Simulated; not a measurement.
# The cost of calculations on C3H6N

C3H6N has 10 atoms, and is taken here with a charge of +1 and with spin multiplicity 1. A run at the CCSD(T)/def2-TZVPP level (208 basis functions) finished in 87 s, on 2 threads of an Arm Neoverse V2. Every run below took under five minutes.

Neighbour distances: C–N 1.25 Å, C–C 1.33 Å, N–H 1.03 to 1.05 Å, C–H 1.09 to 1.10 Å. No bond of normal length joins C2H2N and CH4, which come within 1.89 Å. Single points, computed with an electronic-structure code. Settings: def2-TZVPP (208 functions). Hardware for each run: 2 threads of an Arm Neoverse V2.

| Method | Energy (hartree) | Correlation energy (hartree) | HOMO–LUMO gap (eV) | Wall time | Notes |
| --- | --- | --- | --- | --- | --- |
| PBE-D4 | −172.00761 | – | – | 3.1 s |  |
| r²SCAN-D4 | −172.12085 | – | – | 5.5 s |  |
| B3LYP-D4 | −172.24873 | – | – | 2.4 s |  |
| PBE0-D4 | −172.01640 | – | 3.27 | 2.5 s |  |
| ωB97M-V | −172.15155 | – | – | 8.5 s |  |
| CCSD(T) | −171.87021 | −0.73422 | – | 87 s | 4 frozen orbitals |

On like hardware and at like settings, r²SCAN-D4 took about 1.8 times as long as PBE-D4, ωB97M-V about 2.8 times and CCSD(T) about 28 times.

The CCSD(T) run was launched with `dft run in.yaml --threads 2 --pin off --events-out ev --progress --plain --max-ram 4352MiB`.

Times are wall-clock times, each measured once on a shared host, where other jobs can slow it. The program was a development build of December 2026, and later builds may differ in speed. Unless noted, its times include a search for a lower state from other starts. The results hold for the settings shown, and need not be converged.
